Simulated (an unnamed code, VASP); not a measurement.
# How long does HSE06 take for B32As31Br?

The system is a supercell of composition B32As31Br with a charge of +1 per cell. A run at the HSE06 level (64 atoms, 1×1×1 k mesh) took 15 min in VASP, on one NVIDIA H100 GPU and 4 MPI ranks on an AMD EPYC 7R13 (Zen 3).

Cell: 64 atoms, edges of 9.536 Å, angles of 90°, 13.55 Å³ per atom. Single points with forces and populations, run with the unnamed code. Settings: spin-polarised. Each run used one NVIDIA H100 GPU and 2 threads of an AMD EPYC 7R13 (Zen 3).
- PBE (plane waves to 420 eV with PAW; 1×1×1 shifted mesh; symmetry off; also analysis of states): gap 0.33 eV, largest force 0.017 eV/Å, net moment 1.00 μB
- PBEsol (plane waves to 420 eV with PAW; 2×2×2 shifted mesh): gap 0.17 eV, largest force 0.254 eV/Å, net moment 1.00 μB
- r²SCAN (plane waves to 500 eV with PAW; 1×1×1 shifted mesh; symmetry off; also analysis of states): gap 0.60 eV, largest force 0.164 eV/Å, net moment 1.00 μB

No ratio to PBE is drawn for r²SCAN, since the runs differ in settings.

The cell is the same as above. Single point with forces, stress, populations and fields on a grid, computed with VASP 6.6.1. Settings: plane waves to 420 eV with PAW (As, B, Br); a 1×1×1 k mesh; spin-polarised. HSE06 (PRECFOCK = Fast) took 15 min on one NVIDIA H100 GPU and 4 MPI ranks on an AMD EPYC 7R13 (Zen 3). Result: largest force 0.479 eV/Å, net moment 1.00 μB.

The time of HSE06 includes a first step with PBE, which took 4.4 min. A busy host probably lengthened the run of HSE06.

Each step of the HSE06 run was launched with `mpirun -np 4 vasp_gam > vasp.out`.

Each time is the wall time of a single run on a host shared with other jobs, which makes it rough. Other jobs may have used the GPU too. Gaps lie between the cell's highest filled and lowest empty level on the k mesh. Results belong to these settings; their convergence is not shown here.
